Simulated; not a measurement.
# Cs3I4 at 7 levels of theory: results, times and hardware

Cs3I4 has 7 atoms, and is taken here as neutral and with spin multiplicity 2. A run at the RPA@PBE/def2-TZVP level (287 basis functions) needed 24 s, on 4 threads of an Intel Xeon 6975P-C (Granite Rapids), building on an earlier run. Every run below took under a minute.

Neighbour distances: Cs–Cs 4.34 to 5.37 Å, Cs–I 3.59 to 3.83 Å, I–I 3.26 Å. Single points, run with an electronic-structure code. Settings: def2-TZVP (287 functions); unrestricted; no search from other starts; core potential; started from an earlier run. Each one ran with 4 threads of an Intel Xeon 6975P-C (Granite Rapids).

| Method | Energy (hartree) | Correlation energy (hartree) | Dipole (D) | Wall time | Notes |
| --- | --- | --- | --- | --- | --- |
| PBE-D4 | −1251.64022 | – | 10.91 | 8.0 s | also forces |
| revPBE-D4 | −1251.92243 | – | – | 6.5 s |  |
| r²SCAN-D4 | −1252.17403 | – | – | 15 s |  |
| PBE0-D4 | −1251.73030 | – | – | 14 s |  |
| r²SCANh-D4 | −1252.11470 | – | – | 21 s |  |
| MP2 | −1248.91903 | −2.32130 | – | 19 s | 16 frozen orbitals |
| RPA@PBE | −1249.49324 | −2.94788 | – | 24 s | 16 frozen orbitals |

No ratio to PBE-D4 is drawn for the higher levels, since the runs differ in settings.

The RPA@PBE run was launched with `dft run in.yaml --threads 4 --pin off --events-out ev --progress --plain --max-ram 4787MiB`.

Each time is the wall time of a single run on a shared host, where other jobs can slow it. The program was a development build of December 2026, and later builds may differ in speed. The results hold for the settings shown, and need not be converged.
